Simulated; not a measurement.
# Timings for ZrSi4H12O4: PBE and PBE0

ZrSi4H12O4 has 21 atoms, and is taken here with a charge of −1 and with spin multiplicity 2. A run at the PBE0-D4/def2-TZVP level (384 basis functions) needed 39 s, on 4 threads of an Arm Neoverse V2.

Neighbour distances: Zr–O 1.94 Å, Si–O 1.66 Å, Si–H 1.49 Å. Single points, computed with an electronic-structure code. Settings: def2-TZVP (384 functions); unrestricted; no search from other starts; core potential. Hardware for each run: 4 threads of an Arm Neoverse V2.
- PBE-D4 (started from an earlier run): 22 s; energy −1512.82044 hartree
- PBE0-D4: 39 s; energy −1512.90359 hartree

No cost ratio is given, since the runs differ in settings. The highest filled level lies above zero in at least one run, where the extra charge is then held only by the finite basis.

The PBE0-D4 run was launched with `dft run in.yaml --threads 4 --pin off --events-out ev --progress --plain --max-ram 6963MiB`.

Each time is the wall time of a single run on a host shared with other jobs, which makes it rough. The program was a development build of December 2026, and later builds may differ in speed. The results hold for the settings shown, and need not be converged.
